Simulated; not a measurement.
The cost of calculations on C5H7BS

C5H7BS (SMILES Bc1cscc1C) has 14 atoms, and is taken here as neutral and with spin multiplicity 1. A run at the CCSD(T)/def2-SVP level (137 basis functions) took 11 s, on 2 threads of an Intel Xeon 6975P-C (Granite Rapids). Every run below took under a minute.

Neighbour distances include: C–S 1.71 to 1.74 Å, C–C 1.37 to 1.50 Å, B–C 1.53 Å, C–H 1.09 to 1.10 Å. Single points, computed with an electronic-structure code. Hardware for each run: 2 threads of an Intel Xeon 6975P-C (Granite Rapids).

Method   Basis                       Energy (hartree)  Correlation energy (hartree)  Wall time  Notes
MP2      def2-TZVPP (326 functions)  −616.77944        −1.08284                      9.6 s      11 frozen orbitals
CCSD(T)  def2-SVP (137 functions)    −616.29595        −0.97767                      11 s       11 frozen orbitals

No cost ratio is given, since the runs differ in settings.

Another geometry was used too. Neighbour distances include: C–S 1.71 to 1.73 Å, C–C 1.35 to 1.49 Å, B–C 1.53 Å, C–H 1.07 to 1.09 Å. Single point, run with an electronic-structure code. Settings: def2-SVP (137 functions); no search from other starts. r²SCAN-D4 took 1.6 s on 2 threads of an Intel Xeon 6975P-C (Granite Rapids). Result: energy −617.31753 hartree, HOMO–LUMO gap 3.70 eV.

The CCSD(T)/def2-SVP run was launched with:
    dft run input.yaml --threads 2 --pin off --max-ram 5220MiB --events-out events.jsonl --progress --plain --runs-dir runs

Each time is the wall time of a single run on a host shared with other jobs, which makes it rough. The times of the program are those of a development build of December 2026. Unless noted, its times include a search for a lower state from other starts. The results hold for the settings shown, and need not be converged.
